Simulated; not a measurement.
# GeSiNH at 13 levels of theory: results, times and hardware

GeSiNH has 4 atoms, and is taken here with a charge of +1 and with spin multiplicity 2. A run at the CCSDT(Q)/cc-pVDZ level (64 basis functions) needed 2.5 min, on 1 thread of an Arm Neoverse V1. Every run below took under five minutes.

Neighbour distances: Ge–N 1.71 Å, Si–N 1.64 Å, Si–H 1.50 Å. Single points, computed with an electronic-structure code. Settings: cc-pVDZ (64 functions). Each one ran with 1 thread of an Arm Neoverse V1.

| Method | Energy (hartree) | Correlation energy (hartree) | Wall time | Notes |
| --- | --- | --- | --- | --- |
| PBE | −2420.98099 | – | 3.3 s | unrestricted |
| B97M-V | −2421.02291 | – | 11 s | unrestricted |
| r²SCAN | −2421.43073 | – | 7.0 s | unrestricted; also forces |
| HF | −2419.02241 | – | 7.0 s | unrestricted |
| B3LYP | −2421.56922 | – | 3.5 s | unrestricted |
| HSE06 | −2421.04433 | – | 4.1 s | unrestricted |
| PBE0 | −2421.05213 | – | 4.4 s | unrestricted; also forces |
| B2PLYP | −2420.91827 | – | 7.0 s | 20 frozen orbitals; unrestricted |
| MP2 | −2419.32963 | −0.30722 | 3.3 s | 15 frozen orbitals; unrestricted; no search from other starts; also forces |
| RPA@PBE | −2419.47717 | −0.49894 | 4.7 s | 20 frozen orbitals; unrestricted |
| MRCISD+Q(9,9) | −2419.34722 | – | 29 s | frozen core; restricted open-shell |
| CCSD(T) | −2419.34911 | −0.32670 | 22 s | 20 frozen orbitals; unrestricted; also forces |
| CCSDT(Q) | −2419.35183 | −0.32942 | 2.5 min | 20 frozen orbitals; unrestricted |

No ratio to PBE is drawn for the higher levels, because of different settings or searches for a lower state. CCSDT(Q) lies 2.72 millihartree below CCSD(T).

The CCSDT(Q) run was launched with `dft run in.yaml --threads 1 --pin off --events-out ev --progress --plain --max-ram 2393MiB`.

Each time is the wall time of a single run on a host shared with other jobs, which makes it rough. The program was a development build of December 2026, and later builds may differ in speed. Unless noted, its times include a search for a lower state from other starts. The results hold for the settings shown, and need not be converged.
